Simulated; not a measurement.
# Timings for Ca31TaO32: PBEsol and HSE06

The system is a supercell of composition Ca31TaO32 with a charge of −1 per cell. A run at the HSE06 level (64 atoms, 1×1×1 shifted k mesh) needed 49 s, on one NVIDIA GB300 GPU and 8 threads of an Arm Neoverse V2.

Cell: 64 atoms, edges of 9.535 Å, angles of 90°, 13.55 Å³ per atom. Single point with forces, populations and analysis of states, computed with an electronic-structure code. Settings: plane waves to 420 eV with PAW; a 1×1×1 shifted k mesh; no spin polarisation; symmetry off. HSE06 took 49 s on one NVIDIA GB300 GPU and 8 threads of an Arm Neoverse V2. Result: gap 0.55 eV, largest force 0.773 eV/Å.

The forces show that the atoms are well away from equilibrium.

Starting cell: 64 atoms, edges of 9.535 Å, angles of 90°, 13.55 Å³ per atom. Its atoms' positions may differ from those above. Relaxation of the atoms, computed with an electronic-structure code. Further output: populations. Settings: plane waves to 420 eV with PAW; a 1×1×1 shifted k mesh; no spin polarisation; symmetry off. PBEsol took 7.0 s on one NVIDIA GB300 GPU and 8 threads of an Arm Neoverse V2. Result: no gap.

The HSE06 run was launched with `dft run in.yaml --threads 8 --pin off --max-ram 118750MiB --runs-dir r --events-out ev --progress --plain --backend cuda --devices 0,`.

Times are wall-clock times, each measured once on a shared host, where other jobs can slow it. Other jobs may have used the GPU too. The times of the program are those of a development build of December 2026. Gaps lie between the cell's highest filled and lowest empty level on the k mesh. The 1×1×1 mesh is coarse, and a denser one would cost more. Results belong to these settings; their convergence is not shown here.
